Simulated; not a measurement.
# What PBE and B2PLYP cost for C11

C11 has 11 atoms, and is taken here with a charge of +1 and with spin multiplicity 2. A run at the B2PLYP/def2-TZVPP level took 7.5 min, on 4 threads of an Intel Xeon Platinum 8259CL (Cascade Lake). Every run below took under ten minutes.

Neighbour distances: C–C 1.27 to 1.31 Å. Single points, run with an electronic-structure code. Settings: def2-TZVPP; unrestricted. Each one ran with 4 threads of an Intel Xeon Platinum 8259CL (Cascade Lake).

| Method | Energy (hartree) | Wall time | Notes |
| --- | --- | --- | --- |
| LDA | −414.65994 | 2.0 min |  |
| PBE-D4 | −418.00371 | 5.6 min |  |
| r²SCAN-D4 | −418.26353 | 8.8 min |  |
| B3LYP-D4 | −418.51864 | 2.8 min |  |
| PBE0-D4 | −417.96630 | 3.0 min |  |
| ωB97M-V | −418.32384 | 6.9 min |  |
| B2PLYP | −418.12313 | 7.5 min | 11 frozen orbitals |

No ratio to PBE-D4 is drawn for the higher levels, because of searches for a lower state. ⟨S²⟩ of the unrestricted determinant reaches 1.57, against 0.75 for a pure spin state.

The B2PLYP run was launched with `dft run input.yaml --threads 4 --pin off --max-ram 10240MiB --backend cpu --events-out ev --progress --plain --runs-dir out`.

Times are wall-clock times, each measured once on a host shared with other jobs, which makes it rough. The times of the program are those of a development build of December 2026. Unless noted, its times include a search for a lower state from other starts. The results hold for the settings shown, and need not be converged.
